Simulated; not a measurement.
# Timings for BSiH5O: HF and r²SCAN

BSiH5O has 8 atoms, and is taken here with a charge of +1 and with spin multiplicity 2. A run at the r²SCAN-D4/def2-SVP level (71 basis functions) needed 1.4 s, on 1 thread of an Intel Xeon 6975P-C (Granite Rapids). Every run below took under ten seconds.

Neighbour distances include: Si–O 1.72 Å, B–Si 2.12 Å, B–O 1.50 Å, Si–H 1.45 Å. Single points, run with an electronic-structure code. Settings: unrestricted. Each run used 1 thread of an Intel Xeon 6975P-C (Granite Rapids).
- r²SCAN-D4 (def2-SVP, 71 functions; no search from other starts): 1.4 s; energy −391.97852 hartree
- HF (STO-3G, 24 functions): 0.10 s; energy −386.50869 hartree

No ratio is drawn from the two times, since the runs differ in settings.

The r²SCAN-D4/def2-SVP run was launched with `dft run input.yaml --threads 1 --pin off --max-ram 2610MiB --events-out events.jsonl --progress --plain --runs-dir runs`.

Times are wall-clock times, each measured once on a shared host, where other jobs can slow it. The times of the program are those of a development build of December 2026. Unless noted, its times include a search for a lower state from other starts. Results belong to these settings; their convergence is not shown here.
